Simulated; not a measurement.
# The cost of calculations on BaIn2As2

The system is a crystal of composition BaIn2As2. A relaxation of cell and atoms at the r²SCAN level (20 atoms, 4×8×4 k mesh) finished in 9.5 min, on 8 threads of an Arm Neoverse V2. Every run below took under ten minutes.

Starting cell: 20 atoms, space group P2/m, edges of 10.431, 4.381 and 13.554 Å, angles of 90°, 95.7° and 90°, 30.82 Å³ per atom. Relaxations of cell and atoms, run with an electronic-structure code. Settings: a 4×8×4 k mesh; no spin polarisation. Each one ran with 8 threads of an Arm Neoverse V2.
- PBE-D3(BJ) (plane waves to 420 eV with PAW): 5.8 min; relaxed volume 29.48 Å³/atom, gap 0.16 eV
- PBEsol (plane waves to 420 eV with PAW): 6.3 min; relaxed volume 29.10 Å³/atom, gap 0.09 eV
- r²SCAN (plane waves to 500 eV with PAW): 9.5 min; relaxed volume 30.09 Å³/atom, gap 0.44 eV

No ratio to PBE-D3(BJ) is drawn for r²SCAN, since the runs differ in settings.

The r²SCAN run was launched with `dft run input.yaml --threads 8 --pin off --max-ram 22528MiB --backend cpu --events-out ev --progress --plain --runs-dir out`.

Times are wall-clock times, each measured once on a shared host, where other jobs can slow it. The program was a development build of December 2026, and later builds may differ in speed. Gaps are read on the k mesh, which can miss the band edges. Results belong to these settings; their convergence is not shown here.
